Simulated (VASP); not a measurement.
# Fe2GeO3 at 2 levels of theory: results, times and hardware

The system is a crystal of composition Fe2GeO3. A run at the r²SCAN level (6 atoms, 8×8×6 k mesh) needed 2.1 h in VASP, with 1 MPI rank on an Intel Xeon.

Cell: 6 atoms, space group P4mm, edges of 3.669, 3.669 and 5.704 Å, angles of 90°, 12.80 Å³ per atom. Single points with forces, stress, populations and fields on a grid, computed with VASP 6.6.1. Settings: an 8×8×6 k mesh; spin-polarised.
- PBE (plane waves to 600 eV with PAW (Fe, Ge_d, O)): 5.6 min with 1 MPI rank on an AMD EPYC (Zen 5); no gap, pressure 0.5 GPa, largest force 0.102 eV/Å, net moment 6.16 μB
- r²SCAN (plane waves to 660 eV with PAW (Fe, Ge_d, O)): 2.1 h with 1 MPI rank on an Intel Xeon; no gap, pressure 2.2 GPa, largest force 0.902 eV/Å, net moment 7.19 μB

No cost ratio is given, since the runs differ in hardware and settings. The time of r²SCAN includes a first step with PBE, which took 4.7 min.

Each step of the r²SCAN run was launched with `mpirun -np 1 vasp_std > vasp.out`.

Each time is the wall time of a single run on a host shared with other jobs, which makes it rough. Results belong to these settings; their convergence is not shown here.
